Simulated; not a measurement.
# How long does CCSD(T) take for CuSi4?

CuSi4 has 5 atoms, and is taken here with a charge of +1 and with spin multiplicity 1. A run at the CCSD(T)/def2-TZVPP level (232 basis functions) needed 65 s, on 4 threads of an Arm Neoverse V2, building on an earlier run. Every run below took under five minutes.

Neighbour distances: Cu–Si 2.27 to 2.34 Å, Si–Si 2.31 to 2.47 Å. Single points, computed with an electronic-structure code. Settings: no search from other starts; started from an earlier run. Hardware for each run: 4 threads of an Arm Neoverse V2.

| Method | Basis | Energy (hartree) | Correlation energy (hartree) | HOMO–LUMO gap (eV) | Wall time | Notes |
| --- | --- | --- | --- | --- | --- | --- |
| BLYP-D4 | def2-TZVP (193 functions) | −2798.37046 | – | 1.29 | 2.9 s |  |
| PBE-D4 | def2-TZVP (193 functions) | −2797.44036 | – | 1.24 | 2.8 s | also forces |
| r²SCAN-D4 | def2-TZVP (193 functions) | −2798.11951 | – | 1.39 | 6.0 s |  |
| BHLYP-D4 | def2-TZVP (193 functions) | −2798.16242 | – | 4.43 | 4.3 s |  |
| PBE0-D4 | def2-TZVP (193 functions) | −2797.51596 | – | 2.79 | 4.7 s |  |
| r²SCANh-D4 | def2-TZVP (193 functions) | −2798.08528 | – | 1.97 | 7.5 s |  |
| MP2 | def2-TZVP (193 functions) | −2795.22619 | −0.85760 | – | 2.9 s | 29 frozen orbitals |
| CCSD(T) | def2-TZVPP (232 functions) | −2795.31532 | −0.94599 | – | 65 s | 29 frozen orbitals |

No ratio to PBE-D4/def2-TZVP is drawn for the higher levels, since the runs differ in settings.

The CCSD(T)/def2-TZVPP run was launched with `dft run in.yaml --threads 4 --pin off --events-out ev --progress --plain --max-ram 4787MiB`.

Times are wall-clock times, each measured once on a host shared with other jobs, which makes it rough. The program was a development build of December 2026, and later builds may differ in speed. Results belong to these settings; their convergence is not shown here.
